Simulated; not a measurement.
The cost of calculations on GeH4

GeH4 has 5 atoms, and is taken here with a charge of −1 and with spin multiplicity 2. A run at the CCSD(T)/def2-TZVPP level (104 basis functions) took 23 s, on 1 thread of an Arm Neoverse V2.

Neighbour distances: Ge–H 1.59 to 1.74 Å. Single points, run with an electronic-structure code. Settings: def2-TZVPP (104 functions); unrestricted. Hardware for each run: 1 thread of an Arm Neoverse V2.

Method   Energy (hartree)  Correlation energy (hartree)  Wall time  Notes
BLYP     −2079.38184       –                             2.0 s
PBE      −2079.01057       –                             1.9 s
r²SCAN   −2079.32565       –                             5.1 s
HF       −2077.59923       –                             0.84 s
B3LYP    −2079.39351       –                             2.1 s
PBE0-D4  −2079.06966       –                             2.4 s
ωB97M-V  −2079.19452       –                             9.6 s
B2PLYP   −2078.95390       –                             3.6 s      9 frozen orbitals
MP2      −2077.89037       −0.29112                      1.1 s      9 frozen orbitals
RPA@PBE  −2078.08348       −0.51745                      2.7 s      9 frozen orbitals
CCSD(T)  −2077.92472       −0.32546                      23 s       9 frozen orbitals

No ratio to PBE is drawn for the higher levels, because of different settings or searches for a lower state. MP2 gives 89 % of the correlation energy of CCSD(T).

The CCSD(T) run was launched with:
    dft run in.yaml --threads 1 --pin off --max-ram 3480MiB --events-out events.jsonl --progress --plain --runs-dir runs

Each time is the wall time of a single run on a host shared with other jobs, which makes it rough. The times of the program are those of a development build of December 2026. Unless noted, its times include a search for a lower state from other starts. Results belong to these settings; their convergence is not shown here.
